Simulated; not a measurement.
# How long does r²SCAN take for C2H8FSi2?

C2H8FSi2 (SMILES C[SiH+][SiH](C)F) has 13 atoms, and is taken here with a charge of +1 and with spin multiplicity 1. A run at the r²SCAN-D4/def2-SVP level (118 basis functions) took 2.4 s, on 2 threads of an Arm Neoverse V1. Every run below took under ten seconds.

Neighbour distances include: Si–Si 2.38 Å, Si–F 1.61 Å, Si–C 1.89 Å, Si–H 1.46 to 1.47 Å. Single points, computed with an electronic-structure code. Each one ran with 2 threads of an Arm Neoverse V1.

| Method | Basis | Energy (hartree) | Wall time | Notes |
| --- | --- | --- | --- | --- |
| r²SCAN-D4 | def2-SVP (118 functions) | −759.14827 | 2.4 s | no search from other starts |
| HF | STO-3G (41 functions) | −748.57700 | 0.20 s |  |

No cost ratio is given, since the runs differ in settings.

The r²SCAN-D4/def2-SVP run was launched with `dft run input.yaml --threads 2 --pin off --max-ram 4350MiB --events-out events.jsonl --progress --plain --runs-dir runs`.

Each time is the wall time of a single run on a host shared with other jobs, which makes it rough. The program was a development build of December 2026, and later builds may differ in speed. Unless noted, its times include a search for a lower state from other starts. Results belong to these settings; their convergence is not shown here.
